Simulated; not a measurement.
# Timings for CH6Ge2Si: HF and r²SCAN

CH6Ge2Si has 10 atoms, and is taken here as neutral and with spin multiplicity 1. A run at the r²SCAN-D4/def2-SVP level (126 basis functions) needed 3.3 s, on 2 threads of an Arm Neoverse V1. Every run below took under ten seconds.

Neighbour distances include: Ge–Ge 2.64 Å, Ge–C 2.01 to 2.02 Å, Si–C 1.88 Å, Si–H 1.47 Å. No bond of normal length joins CH4Ge2Si, H and H, which come within 1.91 Å. Single points, computed with an electronic-structure code. Each run used 2 threads of an Arm Neoverse V1.

| Method | Basis | Energy (hartree) | Wall time | Notes |
| --- | --- | --- | --- | --- |
| r²SCAN-D4 | def2-SVP (126 functions) | −4484.46396 | 3.3 s | no search from other starts |
| HF | STO-3G (56 functions) | −4429.88336 | 0.40 s |  |

No cost ratio is given, since the runs differ in settings.

The r²SCAN-D4/def2-SVP run was launched with `dft run input.yaml --threads 2 --pin off --max-ram 4350MiB --events-out events.jsonl --progress --plain --runs-dir runs`.

Each time is the wall time of a single run on a host shared with other jobs, which makes it rough. The program was a development build of December 2026, and later builds may differ in speed. Unless noted, its times include a search for a lower state from other starts. The results hold for the settings shown, and need not be converged.
